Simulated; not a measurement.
# What HF and r²SCAN cost for C3H9NaSi

C3H9NaSi has 14 atoms, and is taken here as neutral and with spin multiplicity 1. A run at the r²SCAN-D4/def2-SVP level (120 basis functions) finished in 5.1 s, on 2 threads of an Intel Xeon at 2.5 GHz (Skylake/Cascade Lake).

Neighbour distances include: Na–Si 3.36 Å, Si–C 1.86 Å, Na–C 2.40 Å, C–C 1.53 Å. Single points, run with an electronic-structure code. Each one ran with 2 threads of an Intel Xeon at 2.5 GHz (Skylake/Cascade Lake).
- r²SCAN-D4 (def2-SVP, 120 functions; no search from other starts): 5.1 s; energy −571.10649 hartree
- HF (STO-3G, 42 functions): 0.71 s; energy −562.86122 hartree

No ratio is drawn from the two times, since the runs differ in settings.

The r²SCAN-D4/def2-SVP run was launched with `dft run input.yaml --threads 2 --pin off --max-ram 4350MiB --events-out events.jsonl --progress --plain --runs-dir runs`.

Times are wall-clock times, each measured once on a host shared with other jobs, which makes it rough. The times of the program are those of a development build of December 2026. Unless noted, its times include a search for a lower state from other starts. The results hold for the settings shown, and need not be converged.
